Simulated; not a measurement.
# How long does CCSD(T) take for CH7BOS?

CH7BOS (SMILES C[OH+][BH2-]S) has 11 atoms, and is taken here as neutral and with spin multiplicity 1. A run at the CCSD(T)/def2-SVP level (95 basis functions) finished in 5.1 s, on 2 threads of an Arm Neoverse V1. Every run below took under ten seconds.

Neighbour distances include: B–S 1.88 Å, C–O 1.42 Å, B–O 1.66 Å, S–H 1.35 Å. Single points, run with an electronic-structure code. Hardware for each run: 2 threads of an Arm Neoverse V1.

| Method | Basis | Energy (hartree) | Correlation energy (hartree) | Wall time | Notes |
| --- | --- | --- | --- | --- | --- |
| MP2 | def2-TZVPP (233 functions) | −539.82212 | −0.73072 | 4.2 s | 8 frozen orbitals |
| CCSD(T) | def2-SVP (95 functions) | −539.43511 | −0.64510 | 5.1 s | 8 frozen orbitals |

No ratio is drawn from the two times, since the runs differ in settings.

Another geometry was used too. Neighbour distances include: B–S 1.88 Å, C–O 1.42 Å, B–O 1.68 Å, S–H 1.33 Å. Single point, run with an electronic-structure code. Settings: def2-SVP (95 functions); no search from other starts. r²SCAN-D4 took 1.7 s on 2 threads of an Arm Neoverse V1. Result: energy −540.24376 hartree.

The CCSD(T)/def2-SVP run was launched with `dft run input.yaml --threads 2 --pin off --max-ram 4350MiB --events-out events.jsonl --progress --plain --runs-dir runs`.

Times are wall-clock times, each measured once on a shared host, where other jobs can slow it. The times of the program are those of a development build of December 2026. Unless noted, its times include a search for a lower state from other starts. The results hold for the settings shown, and need not be converged.
